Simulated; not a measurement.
# How long does RPA@PBE take for Sb5As?

Sb5As has 6 atoms, and is taken here with a charge of +1 and with spin multiplicity 2. A run at the RPA@PBE/def2-TZVP level (298 basis functions) finished in 30 s, on 6 threads of an Intel Xeon at 2.7 GHz, building on an earlier run.

Neighbour distances: Sb–Sb 2.86 to 3.19 Å, Sb–As 2.45 to 2.81 Å. Single points, run with an electronic-structure code. Settings: unrestricted; no search from other starts. Each run used 6 threads of an Intel Xeon at 2.7 GHz.

| Method | Basis | Energy (hartree) | Correlation energy (hartree) | Wall time | Notes |
| --- | --- | --- | --- | --- | --- |
| PBE-D4 | def2-TZVP (298 functions) | −3436.78003 | – | 10 s | core potential; started from an earlier run |
| revPBE-D4 | def2-TZVP (298 functions) | −3437.19240 | – | 11 s | core potential; started from an earlier run |
| r²SCAN-D4 | def2-TZVP (298 functions) | −3437.55421 | – | 47 s | core potential; started from an earlier run; also forces |
| HF | STO-3G (153 functions) | −33466.15808 | – | 18 s |  |
| PBE0-D4 | def2-TZVP (298 functions) | −3436.86851 | – | 36 s | core potential; started from an earlier run |
| ωB97M-V | def2-TZVP (298 functions) | −3436.75255 | – | 68 s | core potential; started from an earlier run |
| MP2 | def2-TZVP (298 functions) | −3432.37008 | −1.94427 | 34 s | 29 frozen orbitals; core potential; started from an earlier run |
| RPA@PBE | def2-TZVP (298 functions) | −3432.92107 | −2.61463 | 30 s | 29 frozen orbitals; core potential; started from an earlier run |

No ratio to PBE-D4/def2-TZVP is drawn for the higher levels, because of different settings or a start from an earlier run. ⟨S²⟩ of the unrestricted determinant reaches 1.79, against 0.75 for a pure spin state.

The RPA@PBE/def2-TZVP run was launched with `dft run in.yaml --threads 6 --pin off --events-out ev --progress --plain --max-ram 7833MiB`.

Each time is the wall time of a single run on a shared host, where other jobs can slow it. The times of the program are those of a development build of December 2026. The results hold for the settings shown, and need not be converged.
